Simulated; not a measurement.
How long does PBE0 take for C11H20GaN?

C11H20GaN has 33 atoms, and is taken here as neutral and with spin multiplicity 3, which need not be its ground state. A run at the PBE0-D4/def2-SVP level (300 basis functions) took 34 s, on 4 threads of an AMD EPYC 7B13 (Zen 3).

Neighbour distances include: Ga–N 2.16 Å, Ga–C 2.02 Å, C–N 1.35 Å, C–C 1.40 to 1.54 Å. Single points, run with an electronic-structure code. Settings: def2-SVP (300 functions); unrestricted; no search from other starts. Hardware for each run: 4 threads of an AMD EPYC 7B13 (Zen 3).

Method     Energy (hartree)  Wall time  Notes
PBE-D4     −2409.18031       14 s       started from an earlier run
r²SCAN-D4  −2409.80149       29 s       started from an earlier run
PBE0-D4    −2409.28104       34 s

No ratio to PBE-D4 is drawn for r²SCAN-D4 or PBE0-D4, because of different settings or a start from an earlier run.

The PBE0-D4 run was launched with:
    dft run in.yaml --threads 4 --pin off --events-out ev --progress --plain --max-ram 6963MiB

Times are wall-clock times, each measured once on a shared host, where other jobs can slow it. The program was a development build of December 2026, and later builds may differ in speed. The results hold for the settings shown, and need not be converged.
